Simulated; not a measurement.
# The cost of calculations on CH5F2MoNO2

CH5F2MoNO2 has 12 atoms, and is taken here as neutral and with spin multiplicity 1. A run at the r²SCAN-D4/def2-SVP level (140 basis functions) needed 2.0 s, on 2 threads of an Intel Xeon 6975P-C (Granite Rapids).

Neighbour distances include: Mo–F 1.83 to 1.88 Å, Mo–O 1.78 to 1.79 Å, Mo–N 2.19 Å, Mo–C 2.15 Å. Single points, run with an electronic-structure code. Each run used 2 threads of an Intel Xeon 6975P-C (Granite Rapids).
- r²SCAN-D4 (def2-SVP, 140 functions; no search from other starts; core potential): 2.0 s; energy −513.72572 hartree, HOMO–LUMO gap 3.02 eV
- HF (STO-3G, 62 functions): 0.56 s; energy −4373.73750 hartree

No ratio is drawn from the two times, since the runs differ in settings.

The r²SCAN-D4/def2-SVP run was launched with `dft run input.yaml --threads 2 --pin off --max-ram 6090MiB --events-out events.jsonl --progress --plain --runs-dir runs`.

Each time is the wall time of a single run on a shared host, where other jobs can slow it. The program was a development build of December 2026, and later builds may differ in speed. Unless noted, its times include a search for a lower state from other starts. Results belong to these settings; their convergence is not shown here.
